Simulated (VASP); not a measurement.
# The cost of calculations on Cs3N

The system is a crystal of composition Cs3N. A run at the r²SCAN level (8 atoms, 3×3×8 k mesh) took 28 min in VASP, with 1 MPI rank on an Intel Xeon.

Cell: 8 atoms, space group P6_3/mmc, edges of 11.964, 11.964 and 4.018 Å, angles of 90°, 90° and 120°, 62.25 Å³ per atom. Single points with forces and stress, computed with VASP 6.6.1. Settings: a 3×3×8 k mesh; no spin polarisation.

| Method | Basis | Gap (eV) | Pressure (GPa) | Largest force (eV/Å) | Wall time | Hardware | Notes |
| --- | --- | --- | --- | --- | --- | --- | --- |
| PBE | PAW (Cs_sv, N), 600 eV | none | 0.1 | 0.045 | 10 min | 1 MPI rank, Intel Xeon (Emerald Rapids) |  |
| r²SCAN | PAW (Cs_sv, N), 660 eV | none | −0.2 | 0.030 | 28 min | 1 MPI rank, Intel Xeon | also fields on a grid |

No cost ratio is given, since the runs differ in hardware and settings. The time of r²SCAN includes a first step with PBE, which took 11 min.

Each step of the r²SCAN run was launched with `mpirun -np 1 vasp_std > vasp.out`.

Each time is the wall time of a single run on a shared host, where other jobs can slow it. The results hold for the settings shown, and need not be converged.
